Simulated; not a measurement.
# The cost of calculations on C2H6FO

C2H6FO (SMILES COC.[F-]) has 10 atoms, and is taken here with a charge of −1 and with spin multiplicity 1. A run at the CCSD(T)/def2-TZVPPD level (256 basis functions) took 3.3 min, on 4 threads of an Arm Neoverse V1. Every run below took under five minutes.

Neighbour distances: C–O 1.38 to 1.42 Å, C–H 1.09 to 1.12 Å. No bond of normal length joins F and C2H6O, which come within 1.73 Å. Single points, run with an electronic-structure code. Each one ran with 4 threads of an Arm Neoverse V1.

| Method | Basis | Energy (hartree) | Correlation energy (hartree) | HOMO–LUMO gap (eV) | Wall time | Notes |
| --- | --- | --- | --- | --- | --- | --- |
| PBE-D4 | def2-TZVPPD (256 functions) | −254.71868 | – | – | 2.1 s |  |
| revPBE-D4 | def2-TZVPPD (256 functions) | −254.93709 | – | – | 2.3 s |  |
| B97M-V | def2-TZVPPD (256 functions) | −254.93378 | – | – | 8.5 s |  |
| r²SCAN-D4 | def2-TZVPPD (256 functions) | −254.86510 | – | – | 3.9 s |  |
| HF | STO-3G (26 functions) | −249.80740 | – | – | 0.10 s |  |
| B3LYP-D4 | def2-TZVPPD (256 functions) | −255.02016 | – | – | 2.6 s |  |
| HSE06-D4 | def2-TZVPPD (256 functions) | −254.70943 | – | – | 3.1 s |  |
| PBE0-D4 | def2-TZVPPD (256 functions) | −254.72258 | – | 4.20 | 2.5 s |  |
| B2PLYP | def2-TZVPPD (256 functions) | −254.82133 | – | – | 6.0 s | 4 frozen orbitals |
| MP2 | def2-QZVPPD (456 functions) | −254.56459 | −0.95564 | – | 33 s | 4 frozen orbitals |
| CCSD(T) | def2-TZVPPD (256 functions) | −254.54773 | −0.94916 | – | 3.3 min | 4 frozen orbitals |

With matching settings and hardware, PBE0-D4/def2-TZVPPD took about 1.2 times as long as PBE-D4/def2-TZVPPD, B2PLYP/def2-TZVPPD about 2.9 times and CCSD(T)/def2-TZVPPD about 93 times. No ratio to PBE-D4/def2-TZVPPD is drawn for MP2/def2-QZVPPD, since the runs differ in settings.

The CCSD(T)/def2-TZVPPD run was launched with `dft run in.yaml --threads 4 --pin off --events-out ev --progress --plain --max-ram 9574MiB`.

Times are wall-clock times, each measured once on a host shared with other jobs, which makes it rough. The program was a development build of December 2026, and later builds may differ in speed. Unless noted, its times include a search for a lower state from other starts. Results belong to these settings; their convergence is not shown here.
